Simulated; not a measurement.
# How long does HSE06 take for GeC?

The system is a periodic cell of composition GeC. A run at the HSE06 level (64 atoms, 1×1×1 k mesh) took 39 s, on one NVIDIA H100 GPU and 2 threads of an AMD EPYC 7R13 (Zen 3). Every run below took under a minute.

Cell: 64 atoms, space group F-43m, edges of 9.130 Å, angles of 90°, 11.89 Å³ per atom. Single points with forces, populations and analysis of states, computed with an electronic-structure code. Settings: a 1×1×1 k mesh; no spin polarisation. Each run used one NVIDIA H100 GPU and 2 threads of an AMD EPYC 7R13 (Zen 3).
- r²SCAN (plane waves to 500 eV with PAW): 6.0 s; gap 1.84 eV
- HSE06 (plane waves to 420 eV with PAW): 39 s

No cost ratio is given, since the runs differ in settings. At one k point in this cell, the results of HSE06 may be off.

The HSE06 run was launched with `dft run in.yaml --threads 2 --pin off --max-ram 20900MiB --runs-dir r --events-out ev --progress --plain --backend cuda --devices 0, --max-vram 18GiB`.

Times are wall-clock times, each measured once on a host shared with other jobs, which makes it rough. Other jobs may have used the GPU too. The times of the program are those of a development build of December 2026. Gaps are read on the k mesh, which can miss the band edges. The results hold for the settings shown, and need not be converged.
